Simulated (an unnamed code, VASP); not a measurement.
# What r²SCAN cost for Be3P4Te

The system is a crystal of composition Be3P4Te. A relaxation of cell and atoms at the r²SCAN+rVV10 level (8 atoms, 6×6×6 k mesh) took 80 min in VASP, with 1 MPI rank on an Intel Xeon.

Starting cell: 8 atoms, space group I-42m, edges of 6.301 Å, angles of 131.7°, 131.7° and 70.7°, 17.09 Å³ per atom. Relaxation of cell and atoms, run with VASP 6.6.1. Settings: plane waves to 660 eV with PAW (Be, P, Te); a 6×6×6 k mesh; no spin polarisation. r²SCAN+rVV10 took 80 min with 1 MPI rank on an Intel Xeon. Result: relaxed volume 17.36 Å³/atom, no gap.

The time of r²SCAN+rVV10 includes a first relaxation with PBE, which took 8.1 min.

Starting cell: 8 atoms, space group I-42m, edges of 6.781 Å, angles of 130.8°, 130.8° and 72.1°, 21.81 Å³ per atom. Relaxation of cell and atoms, computed with the unnamed code. Settings: plane waves to 420 eV with PAW; a 6×6×6 k mesh; no spin polarisation; PBEsol. Result: relaxed volume 17.09 Å³/atom, no gap.

Each step of the r²SCAN+rVV10 run was launched with `mpirun -np 1 vasp_std > vasp.out`.

Times are wall-clock times, each measured once on a shared host, where other jobs can slow it. Results belong to these settings; their convergence is not shown here.
